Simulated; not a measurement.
C3H7Ga: results and run times by method

C3H7Ga (SMILES CC=[CH][GaH2]) has 11 atoms, and is taken here as neutral and with spin multiplicity 1. A run at the CCSD(T)/def2-TZVPP level (239 basis functions) took 38 s, on 4 threads of an Intel Xeon 6975P-C (Granite Rapids).

Neighbour distances: Ga–C 1.95 Å, C–C 1.34 to 1.49 Å, Ga–H 1.57 Å, C–H 1.09 to 1.10 Å. Single points, run with an electronic-structure code. Each one ran with 4 threads of an Intel Xeon 6975P-C (Granite Rapids).

Method        Basis                       Energy (hartree)  Correlation energy (hartree)  HOMO–LUMO gap (eV)  Dipole (D)  Wall time  Notes
BLYP-D4       def2-TZVPP (239 functions)  −2043.40515       –                             3.97                –           1.1 s
revPBE-D4     def2-TZVPP (239 functions)  −2043.23318       –                             4.10                –           1.1 s
B97M-V        def2-TZVPP (239 functions)  −2043.02466       –                             4.33                –           4.3 s
r²SCAN-D4     def2-TZVPP (239 functions)  −2043.29947       –                             4.46                1.46        2.5 s      also forces
CAM-B3LYP-D4  def2-TZVPP (239 functions)  −2043.43951       –                             8.13                –           2.3 s
HSE06-D4      def2-TZVPP (239 functions)  −2042.97886       –                             5.16                –           1.8 s
PBE0-D4       def2-TZVPP (239 functions)  −2042.98757       –                             5.93                –           1.7 s
PBE-QIDH      def2-TZVPP (239 functions)  −2042.62625       –                             –                   –           2.9 s      12 frozen orbitals
MP2           def2-QZVPP (470 functions)  −2041.99126       −1.01330                      –                   –           14 s       12 frozen orbitals
RPA@PBE       def2-TZVPP (239 functions)  −2042.09314       −1.21964                      –                   –           3.4 s      12 frozen orbitals
CCSD(T)       def2-TZVPP (239 functions)  −2041.73297       −0.80091                      –                   –           38 s       12 frozen orbitals

On like hardware and at like settings, PBE-QIDH/def2-TZVPP took about 2.7 times as long as BLYP-D4/def2-TZVPP, RPA@PBE/def2-TZVPP about 3.2 times and CCSD(T)/def2-TZVPP about 36 times. No ratio to BLYP-D4/def2-TZVPP is drawn for r²SCAN-D4/def2-TZVPP or MP2/def2-QZVPP, since the runs differ in settings.

The CCSD(T)/def2-TZVPP run was launched with:
    dft run in.yaml --threads 4 --pin off --events-out ev --progress --plain --max-ram 10444MiB

Each time is the wall time of a single run on a host shared with other jobs, which makes it rough. The program was a development build of December 2026, and later builds may differ in speed. Unless noted, its times include a search for a lower state from other starts. The results hold for the settings shown, and need not be converged.
